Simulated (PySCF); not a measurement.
# C4H7NO2Se at 2 levels of theory: results, times and hardware

C4H7NO2Se (SMILES CC[Se](=O)(=O)CC#N) has 15 atoms, and is taken here as neutral and with spin multiplicity 1. An NMR calculation at the PBE0/pcSseg-1 level (195 basis functions) finished in 49 s in PySCF, on 1 thread of an Intel Xeon Platinum 8488C (Sapphire Rapids). Every run below took under a minute.

Neighbour distances include: Se–O 1.57 to 1.58 Å, C–Se 1.95 to 1.98 Å, C–N 1.14 Å, C–C 1.42 to 1.51 Å. NMR calculations, run with PySCF 2.14.0 (with in-house routines). Settings: density fitting. Each one ran with 1 thread of an Intel Xeon Platinum 8488C (Sapphire Rapids).
- PW91 (3-21G, 99 functions): 29 s; mean C shielding 157.2 ppm, mean H shielding 30.54 ppm, HOMO–LUMO gap 4.51 eV
- PBE0 (pcSseg-1, 195 functions; also field gradients and fields on a grid): 49 s; mean C shielding 131.2 ppm, mean H shielding 28.87 ppm, HOMO–LUMO gap 7.40 eV

No ratio is drawn from the two times, since the runs differ in settings.

Times are wall-clock times, each measured once on a host shared with other jobs, which makes it rough. Results belong to these settings; their convergence is not shown here.
